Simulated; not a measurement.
# What HF and PBE0 cost for CH5ClGe

CH5ClGe has 8 atoms, and is taken here as neutral and with spin multiplicity 1. A geometry optimisation at the PBE0-D4/def2-SVP level (89 basis functions) took 9.8 s, on 2 threads of an Intel Xeon 6975P-C (Granite Rapids). Every run below took under a minute.

Neighbour distances at the start: Ge–Cl 2.21 Å, Ge–C 1.99 Å, C–H 1.10 Å, H–H 0.72 Å. No bond of normal length joins CH3ClGe and H2, which come within 2.75 Å. Geometry optimisation, run with an electronic-structure code. Settings: def2-SVP (89 functions). PBE0-D4 took 9.8 s on 2 threads of an Intel Xeon 6975P-C (Granite Rapids). Result: energy −2577.41319 hartree, dipole 2.26 D.

Neighbour distances at the start: Ge–Cl 2.22 Å, Ge–C 1.99 Å, C–H 1.09 to 1.10 Å, H–H 0.71 Å. No bond of normal length joins CH3ClGe and H2, which come within 2.75 Å. Geometry optimisation, computed with an electronic-structure code. Settings: def2-SVP (89 functions). HF took 15 s on 1 thread of an Intel Xeon Platinum 8488C (Sapphire Rapids). Result: energy −2575.20137 hartree, dipole 2.51 D.

The PBE0-D4 run was launched with `dft run input.yaml --threads 2 --pin off --max-ram 3072MiB --backend cpu --events-out ev --progress --plain --runs-dir out`.

Each time is the wall time of a single run on a shared host, where other jobs can slow it. The times of the program are those of a development build of December 2026. Unless noted, its times include a search for a lower state from other starts. Results belong to these settings; their convergence is not shown here.
